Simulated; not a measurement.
# The cost of calculations on YCuO2

The system is a crystal of composition YCuO2. A run at the r²SCAN0 level (8 atoms, 6×6×2 k mesh) finished in 7.3 min, on 2 threads of an Arm Neoverse V1.

Starting cell: 8 atoms, space group P6_3/mmc, edges of 3.561, 3.561 and 11.476 Å, angles of 90°, 90° and 120°, 15.75 Å³ per atom. Relaxation of cell and atoms, run with an electronic-structure code. Settings: plane waves to 500 eV with PAW; a 6×6×2 k mesh; spin-polarised. r²SCAN+U (U = 3.18 eV on Cu) took 3.5 min on 1 thread of an Intel Xeon 6975P-C (Granite Rapids). Result: relaxed volume 15.36 Å³/atom, gap 3.31 eV.

Another cell: 8 atoms, space group P6_3/mmc, edges of 3.577, 3.577 and 11.525 Å, angles of 90°, 90° and 60°, 15.96 Å³ per atom. Single point with forces, stress, bands on a path, DOS, Bader charges, populations and fields on a grid, run with an electronic-structure code. Settings: plane waves to 500 eV with PAW; a 6×6×2 k mesh; no spin polarisation. r²SCAN0 took 7.3 min on 2 threads of an Arm Neoverse V1. Result: gap 4.89 eV, pressure −6.1 GPa, largest force 0.026 eV/Å.

The r²SCAN0 run was launched with `dft run input.yaml --threads 2 --pin off --max-ram 5120MiB --backend cpu --events-out ev --progress --plain --runs-dir out`.

Times are wall-clock times, each measured once on a host shared with other jobs, which makes it rough. The times of the program are those of a development build of December 2026. With spin, its times can include a search for a lower state. Gaps are read on the k mesh, which can miss the band edges. The results hold for the settings shown, and need not be converged.
